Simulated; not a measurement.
# C5H15AlO at 8 levels of theory: results, times and hardware

C5H15AlO has 22 atoms, and is taken here as neutral and with spin multiplicity 1. A run at the CCSD(T)/def2-TZVPP level finished in 17 s, on one NVIDIA H100 GPU and 4 threads of an AMD EPYC 7R13 (Zen 3).

Neighbour distances: Al–O 2.04 Å, Al–C 1.98 Å, C–O 1.42 Å, C–H 1.10 to 1.11 Å. Single points, run with an electronic-structure code. Settings: def2-TZVPP. Hardware for each run: one NVIDIA H100 GPU and 4 threads of an AMD EPYC 7R13 (Zen 3).

| Method | Energy (hartree) | Dipole (D) | Wall time | Notes |
| --- | --- | --- | --- | --- |
| PBE-D4 | −516.85001 | 4.37 | 3.1 s | also forces |
| r²SCAN-D4 | −517.16314 | 4.48 | 4.3 s | also forces |
| B3LYP-D4 | −517.41912 | 4.56 | 3.1 s | also forces |
| PBE0-D4 | −516.91460 | 4.50 | 3.0 s | also forces |
| ωB97M-V | −517.18008 | 4.56 | 5.2 s | also forces |
| B2PLYP | −516.98486 | – | 4.7 s |  |
| MP2 | −516.21692 | – | 4.3 s |  |
| CCSD(T) | −516.34580 | – | 17 s |  |

No ratio to PBE-D4 is drawn for the higher levels, because of different settings or a GPU on a shared host.

Each time is the wall time of a single run on a host shared with other jobs, which makes it rough. Other jobs may have used the GPU too. The times of the program are those of a development build of December 2026. Unless noted, its times include a search for a lower state from other starts. The results hold for the settings shown, and need not be converged.
